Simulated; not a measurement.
The cost of calculations on CH9BGeSi

CH9BGeSi has 13 atoms, and is taken here with a charge of +1 and with spin multiplicity 2. A run at the PBE0/def2-TZVPD level (252 basis functions) needed 21 s, on 2 threads of an Intel Xeon Platinum 8259CL (Cascade Lake). Every run below took under a minute.

Neighbour distances include: Ge–Si 2.42 Å, B–Ge 2.05 Å, Si–C 1.89 Å, Ge–H 1.55 Å. Single point, run with an electronic-structure code. Settings: def2-TZVPD (252 functions); unrestricted. PBE0 took 21 s on 2 threads of an Intel Xeon Platinum 8259CL (Cascade Lake). Result: energy −2434.04346 hartree.

Another geometry was used too. Neighbour distances include: Ge–Si 2.40 Å, B–Ge 2.04 Å, Si–C 1.88 Å, Ge–H 1.54 Å. Single point, computed with an electronic-structure code. Settings: pcseg-2 (263 functions); unrestricted; density fitting. BLYP-D3(BJ)-ATM took 4.8 s on 4 threads of an Intel Xeon 6975P-C (Granite Rapids). Result: energy −2434.61064 hartree.

The PBE0/def2-TZVPD run was launched with:
    dft run input.yaml --threads 2 --pin off --max-ram 5220MiB --events-out events.jsonl --progress --plain --runs-dir runs

Times are wall-clock times, each measured once on a host shared with other jobs, which makes it rough. The program was a development build of December 2026, and later builds may differ in speed. Unless noted, its times include a search for a lower state from other starts. The results hold for the settings shown, and need not be converged.
